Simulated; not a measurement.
What PBE and PBE0 cost for C18H8S8

C18H8S8 (SMILES Sc1cc2sc(-c3cc4sc(-c5cc6sc(S)cc6s5)cc4s3)cc2s1) has 34 atoms, and is taken here as neutral and with spin multiplicity 1. A run at the PBE0-D4/def2-TZVP level (902 basis functions) finished in 21 s, on one NVIDIA H100 GPU and 2 threads of an AMD EPYC 7R13 (Zen 3), building on an earlier run.

Neighbour distances: C–S 1.74 to 1.77 Å, C–C 1.39 to 1.44 Å, S–H 1.37 Å, C–H 1.10 Å. Single points, run with an electronic-structure code. Settings: def2-TZVP (902 functions); no search from other starts; density fitting; started from an earlier run. Each one ran with one NVIDIA H100 GPU and 2 threads of an AMD EPYC 7R13 (Zen 3).

Method     Energy (hartree)  HOMO–LUMO gap (eV)  Wall time  Notes
PBE-D4     −3874.49440       1.76                20 s       also forces
r²SCAN-D4  −3876.05036       1.89                22 s       also forces
PBE0-D4    −3874.75880       3.03                21 s

No ratio to PBE-D4 is drawn for r²SCAN-D4 or PBE0-D4, because of different settings or a start from an earlier run. A busy host probably lengthened the runs of PBE-D4, r²SCAN-D4 and PBE0-D4.

The PBE0-D4 run was launched with:
    dft run in.yaml --threads 2 --pin off --events-out ev --progress --plain --max-ram 32768MiB --backend cuda --devices 0, --max-vram 18GiB

Each time is the wall time of a single run on a host shared with other jobs, which makes it rough. Other jobs may have used the GPU too. The times of the program are those of a development build of December 2026. The results hold for the settings shown, and need not be converged.
